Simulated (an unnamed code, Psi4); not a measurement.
# Timings for WF6: PBE, CCSD(T) and more

WF6 has 7 atoms, and is taken here with a charge of +1 and with spin multiplicity 2. A run at the CCSD(T)/def2-TZVPP level (242 basis functions) finished in 93 s in the unnamed code, on one NVIDIA H100 GPU and 2 threads of an AMD EPYC 7R13 (Zen 3).

Neighbour distances: W–F 1.83 Å. Single points, computed with the unnamed code. Settings: unrestricted; core potential.

| Method | Basis | Energy (hartree) | Correlation energy (hartree) | Wall time | Hardware | Notes |
| --- | --- | --- | --- | --- | --- | --- |
| PBE-D4 | def2-TZVPP (242 functions) | −665.73351 | – | 48 s | 2 threads, AMD EPYC 7R13 (Zen 3) |  |
| r²SCAN-D4 | def2-TZVPP (242 functions) | −666.02981 | – | 1.9 min | 2 threads, AMD EPYC 7R13 (Zen 3) |  |
| B3LYP-D4 | def2-TZVPP (242 functions) | −666.21417 | – | 2.9 min | 2 threads, AMD EPYC 7R13 (Zen 3) |  |
| PBE0-D4 | def2-TZVPP (242 functions) | −665.59973 | – | 2.9 min | 2 threads, AMD EPYC 7R13 (Zen 3) |  |
| ωB97X-V | def2-TZVPP (242 functions) | −665.91725 | – | 9.9 min | 2 threads, AMD EPYC 7R13 (Zen 3) |  |
| B2PLYP | def2-TZVPP (242 functions) | −665.73853 | – | 3.9 min | 2 threads, AMD EPYC 7R13 (Zen 3) | 6 frozen orbitals |
| MP2 | def2-QZVPP (423 functions) | −665.17712 | −2.15768 | 69 s | 1 × NVIDIA H100 + 2 threads, AMD EPYC 7R13 (Zen 3) | 6 frozen orbitals |
| CCSD(T) | def2-TZVPP (242 functions) | −665.00505 | −2.01655 | 93 s | 1 × NVIDIA H100 + 2 threads, AMD EPYC 7R13 (Zen 3) | 6 frozen orbitals |

No ratio to PBE-D4/def2-TZVPP is drawn for the higher levels, because of different hardware or settings or searches for a lower state. The T1 diagnostic reaches 0.046, so coupled cluster is less dependable here than usual. A busy host probably lengthened the run of CCSD(T)/def2-TZVPP.

Neighbour distances: W–F 1.83 Å. Single points, computed with Psi4 1.11. Settings: def2-SVP (116 functions); unrestricted; core potential.

| Method | Energy (hartree) | Correlation energy (hartree) | Hardware | Notes |
| --- | --- | --- | --- | --- |
| PBE | −664.96178 | – | 1 thread, Intel Xeon Platinum 8488C (Sapphire Rapids) | also forces |
| r²SCAN | −665.24029 | – | 1 thread, Intel Xeon 6975P-C (Granite Rapids) | also forces |
| HF | −662.12322 | – | 1 thread, Intel Xeon Platinum 8488C (Sapphire Rapids) | also forces |
| CAM-B3LYP | −665.20277 | – | 1 thread, Intel Xeon 6975P-C (Granite Rapids) | also forces |
| DSD-PBEP86 | −664.15615 | – | 1 thread, AMD EPYC 9R45 (Zen 5) | 6 frozen orbitals; density fitting for correlation |
| MP2 | −663.61196 | −1.48874 | 1 thread, Intel Xeon Platinum 8488C (Sapphire Rapids) | 6 frozen orbitals |
| MP3 | −663.53358 | −1.41036 | 1 thread, AMD EPYC 9R45 (Zen 5) | 6 frozen orbitals |

The CCSD(T)/def2-TZVPP run was launched with `dft run in.yaml --threads 2 --pin off --events-out ev --progress --plain --max-ram 32768MiB --backend cuda --devices 0, --max-vram 18GiB`.

Times are wall-clock times, each measured once on a host shared with other jobs, which makes it rough. Other jobs may have used the GPU too. The unnamed code was a development build of December 2026, and later builds may differ in speed. Unless noted, its times include a search for a lower state from other starts. Results belong to these settings; their convergence is not shown here.
